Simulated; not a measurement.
C2H7OY at 2 levels of theory: results, times and hardware

C2H7OY has 11 atoms, and is taken here as neutral and with spin multiplicity 1. A run at the r²SCAN-D4/def2-SVP level (108 basis functions) took 2.4 s, on 2 threads of an Arm Neoverse V1.

Neighbour distances include: Y–O 1.92 Å, Y–C 2.34 to 2.88 Å, C–O 1.39 Å, Y–H 1.75 Å. Single points, run with an electronic-structure code. Each run used 2 threads of an Arm Neoverse V1.

Method     Basis                     Energy (hartree)  HOMO–LUMO gap (eV)  Wall time  Notes
r²SCAN-D4  def2-SVP (108 functions)  −193.75250        3.19                2.4 s      no search from other starts; core potential
HF         STO-3G (49 functions)     −3450.18301       –                   0.34 s

No cost ratio is given, since the runs differ in settings.

The r²SCAN-D4/def2-SVP run was launched with:
    dft run input.yaml --threads 2 --pin off --max-ram 5220MiB --events-out events.jsonl --progress --plain --runs-dir runs

Times are wall-clock times, each measured once on a shared host, where other jobs can slow it. The program was a development build of December 2026, and later builds may differ in speed. Unless noted, its times include a search for a lower state from other starts. Results belong to these settings; their convergence is not shown here.
